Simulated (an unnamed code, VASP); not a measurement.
# What PBE and r²SCAN cost for Al3O2

The system is a crystal of composition Al3O2. A relaxation of cell and atoms at the r²SCAN level (5 atoms, 12×12×6 k mesh) needed 35 min in VASP, with 1 MPI rank on an Intel Xeon Platinum 8488C (Sapphire Rapids).

Starting cell: 5 atoms, space group P-3m1, edges of 2.904, 2.904 and 8.674 Å, angles of 90°, 90° and 120°, 12.67 Å³ per atom. Relaxation of cell and atoms, computed with VASP 6.6.1. Settings: plane waves to 600 eV with PAW (Al, O); a 12×12×6 k mesh; no spin polarisation. r²SCAN took 35 min with 1 MPI rank on an Intel Xeon Platinum 8488C (Sapphire Rapids). Result: relaxed volume 12.71 Å³/atom, no gap.

The time of r²SCAN includes a first step with PBE, which took 65 s.

Starting cell: 5 atoms, space group P-3m1, edges of 2.928, 2.928 and 9.063 Å, angles of 90°, 90° and 120°, 13.46 Å³ per atom. Relaxation of cell and atoms, computed with the unnamed code. Further output: fields on a grid. Settings: plane waves to 420 eV with PAW; a 12×12×4 k mesh; no spin polarisation; PBE. Result: relaxed volume 14.00 Å³/atom, no gap.

Each step of the r²SCAN run was launched with `mpirun -np 1 vasp_std > vasp.out`.

Times are wall-clock times, each measured once on a host shared with other jobs, which makes it rough. Results belong to these settings; their convergence is not shown here.
